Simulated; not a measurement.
# Sn13H18O at 2 levels of theory: results, times and hardware

Sn13H18O has 32 atoms, and is taken here as neutral and with spin multiplicity 3, which need not be its ground state. A run at the PBE0-D4/def2-TZVP level (789 basis functions) needed 20 s, on one NVIDIA H100 GPU and 2 threads of an AMD EPYC 7R13 (Zen 3). Every run below took under a minute.

Neighbour distances: Sn–Sn 2.72 to 3.25 Å, Sn–O 1.96 to 2.05 Å, Sn–H 1.72 to 2.00 Å. Single points, computed with an electronic-structure code. Settings: def2-TZVP (789 functions); unrestricted; no search from other starts; density fitting; core potential. Each run used one NVIDIA H100 GPU and 2 threads of an AMD EPYC 7R13 (Zen 3).
- PBE-D4 (started from an earlier run): 20 s; energy −2872.08072 hartree
- PBE0-D4: 20 s; energy −2872.19004 hartree

No cost ratio is given, since the runs differ in settings.

The PBE0-D4 run was launched with `dft run in.yaml --threads 2 --pin off --events-out ev --progress --plain --max-ram 32768MiB --backend cuda --devices 0, --max-vram 18GiB`.

Times are wall-clock times, each measured once on a shared host, where other jobs can slow it. Other jobs may have used the GPU too. The program was a development build of December 2026, and later builds may differ in speed. The results hold for the settings shown, and need not be converged.
